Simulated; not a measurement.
# Timings for NbBr3: PBE and r²SCAN

The system is a crystal of composition NbBr3. A relaxation of the atoms at the r²SCAN level (8 atoms, 6×6×6 k mesh) took 1.8 min, on 2 threads of an Arm Neoverse V2, building on an earlier run.

Starting cell: 8 atoms, space group P6_3/mcm, edges of 6.496, 6.496 and 5.922 Å, angles of 90°, 90° and 120°, 27.05 Å³ per atom. Relaxation of the atoms, computed with an electronic-structure code. Further output: DOS, Bader charges, populations and fields on a grid. Settings: plane waves to 500 eV with PAW; a 6×6×6 k mesh; no spin polarisation; started from an earlier run. r²SCAN took 1.8 min on 2 threads of an Arm Neoverse V2. Result: no gap.

Starting cell: 8 atoms, space group P6_3/mcm, edges of 7.137, 7.137 and 6.394 Å, angles of 90°, 90° and 120°, 35.26 Å³ per atom. Relaxation of cell and atoms, computed with an electronic-structure code. Further output: populations. Settings: plane waves to 420 eV with PAW; a 6×6×6 k mesh; spin-polarised. PBE took 6.6 min on 1 thread of an Arm Neoverse V1. Result: relaxed volume 37.86 Å³/atom, no gap, net moment 2.33 μB.

The r²SCAN run was launched with `dft run input.yaml --threads 2 --pin off --max-ram 2560MiB --backend cpu --events-out ev --progress --plain --runs-dir out`.

Each time is the wall time of a single run on a shared host, where other jobs can slow it. The program was a development build of December 2026, and later builds may differ in speed. With spin, its times can include a search for a lower state. Results belong to these settings; their convergence is not shown here.
